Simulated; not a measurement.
How long does CCSD(T) take for C3H6Al?

C3H6Al (SMILES C[CH][CH][AlH]) has 10 atoms, and is taken here as neutral and with spin multiplicity 2. A run at the CCSD(T)/def2-SVP level (90 basis functions) took 12 s, on 2 threads of an Arm Neoverse V1.

Neighbour distances: Al–C 1.95 Å, C–C 1.35 to 1.49 Å, Al–H 1.61 Å, C–H 1.10 Å. Single points, run with an electronic-structure code. Settings: unrestricted. Each run used 2 threads of an Arm Neoverse V1.

Method   Basis                       Energy (hartree)  Correlation energy (hartree)  Dipole (D)  Wall time  Notes
PBE0     def2-TZVPD (208 functions)  −360.06964        –                             1.56        9.0 s      also forces
MP2      def2-TZVPP (219 functions)  −359.56242        −0.55508                      –           15 s       8 frozen orbitals
CCSD(T)  def2-SVP (90 functions)     −359.31492        −0.52058                      –           12 s       8 frozen orbitals

No ratio to PBE0/def2-TZVPD is drawn for MP2/def2-TZVPP or CCSD(T)/def2-SVP, since the runs differ in settings.

Another geometry was used too. Neighbour distances: Al–C 2.00 Å, C–C 1.33 to 1.49 Å, Al–H 1.60 Å, C–H 1.09 to 1.10 Å. Single point, computed with an electronic-structure code. Settings: def2-SVP (90 functions); unrestricted; no search from other starts. r²SCAN-D4 took 3.3 s on 2 threads of an Arm Neoverse V1. Result: energy −360.01261 hartree.

The CCSD(T)/def2-SVP run was launched with:
    dft run input.yaml --threads 2 --pin off --max-ram 4350MiB --events-out events.jsonl --progress --plain --runs-dir runs

Each time is the wall time of a single run on a host shared with other jobs, which makes it rough. The program was a development build of December 2026, and later builds may differ in speed. Unless noted, its times include a search for a lower state from other starts. Results belong to these settings; their convergence is not shown here.
